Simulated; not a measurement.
# C3H3In at 2 levels of theory: results, times and hardware

C3H3In has 7 atoms, and is taken here as neutral and with spin multiplicity 1. A run at the r²SCAN-D4/def2-SVP level (83 basis functions) finished in 0.50 s, on 2 threads of an AMD EPYC 9B45 (Zen 5). Every run below took under ten seconds.

Neighbour distances: In–C 2.40 Å, C–C 1.37 to 1.51 Å, C–H 1.07 Å. No bond of normal length joins C3HIn, H and H, which come within 0.81 Å. Single points, run with an electronic-structure code. Each one ran with 2 threads of an AMD EPYC 9B45 (Zen 5).
- r²SCAN-D4 (def2-SVP, 83 functions; no search from other starts; core potential): 0.50 s; energy −305.98019 hartree
- HF (STO-3G, 45 functions): 0.16 s; energy −5796.55582 hartree

No ratio is drawn from the two times, since the runs differ in settings.

The r²SCAN-D4/def2-SVP run was launched with `dft run input.yaml --threads 2 --pin off --max-ram 4350MiB --events-out events.jsonl --progress --plain --runs-dir runs`.

Each time is the wall time of a single run on a host shared with other jobs, which makes it rough. The program was a development build of December 2026, and later builds may differ in speed. Unless noted, its times include a search for a lower state from other starts. Results belong to these settings; their convergence is not shown here.
